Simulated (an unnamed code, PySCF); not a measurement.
# The cost of calculations on C2H7OSi

C2H7OSi (SMILES C[CH]O[SiH3]) has 11 atoms, and is taken here as neutral and with spin multiplicity 2.

Neighbour distances include: Si–O 1.62 Å, C–O 1.34 Å, C–C 1.48 Å, Si–H 1.45 to 1.47 Å. Single points, computed with the unnamed code. Settings: unrestricted. Each run used 2 threads of an Arm Neoverse V1.

| Method | Basis | Energy (hartree) | Wall time | Notes |
| --- | --- | --- | --- | --- |
| r²SCAN-D4 | def2-SVP (95 functions) | −444.77370 | 2.7 s | no search from other starts |
| HF | STO-3G (31 functions) | −438.29356 | 0.18 s |  |

No ratio is drawn from the two times, since the runs differ in settings.

Another geometry was used too. Neighbour distances include: Si–O 1.68 Å, C–O 1.36 Å, C–C 1.48 Å, Si–H 1.49 to 1.50 Å. Single point, run with PySCF 2.14.0 (with in-house routines). Settings: def2-TZVP (172 functions); unrestricted; density fitting; ωB97X-D3(BJ). Result: energy −445.26248 hartree, dipole 0.58 D.

The r²SCAN-D4/def2-SVP run was launched with `dft run input.yaml --threads 2 --pin off --max-ram 4350MiB --events-out events.jsonl --progress --plain --runs-dir runs`.

Each time is the wall time of a single run on a shared host, where other jobs can slow it. The unnamed code was a development build of December 2026, and later builds may differ in speed. Unless noted, its times include a search for a lower state from other starts. The results hold for the settings shown, and need not be converged.
